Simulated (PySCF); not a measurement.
# The cost of calculations on PoS3

PoS3 has 4 atoms, and is taken here as neutral and with spin multiplicity 1. A run at the PBE0 level (80 basis functions) took 5.1 s in PySCF, on 2 threads of an Arm Neoverse N1, building on an earlier run. Every run below took under a minute.

Neighbour distances: Po–S 2.36 Å. Single points with forces, computed with PySCF 2.14.0. Settings: Po def2-SVP with ECP60, S def2-SVP (80 functions); density fitting; started from an earlier run. Each one ran with 2 threads of an Arm Neoverse N1.
- BLYP: 16 s; energy −1431.92556 hartree, HOMO–LUMO gap 0.89 eV
- M06-L: 6.4 s; energy −1432.08913 hartree, HOMO–LUMO gap 1.09 eV
- TPSS: 6.6 s; energy −1431.95719 hartree, HOMO–LUMO gap 1.07 eV
- PBE0: 5.1 s; energy −1431.52327 hartree, HOMO–LUMO gap 2.82 eV

No ratio to BLYP is drawn for M06-L, TPSS or PBE0, because of a start from an earlier run.

The PBE0 run was launched with `OMP_NUM_THREADS=2 python run.py`.

Each time is the wall time of a single run on a shared host, where other jobs can slow it. The results hold for the settings shown, and need not be converged.
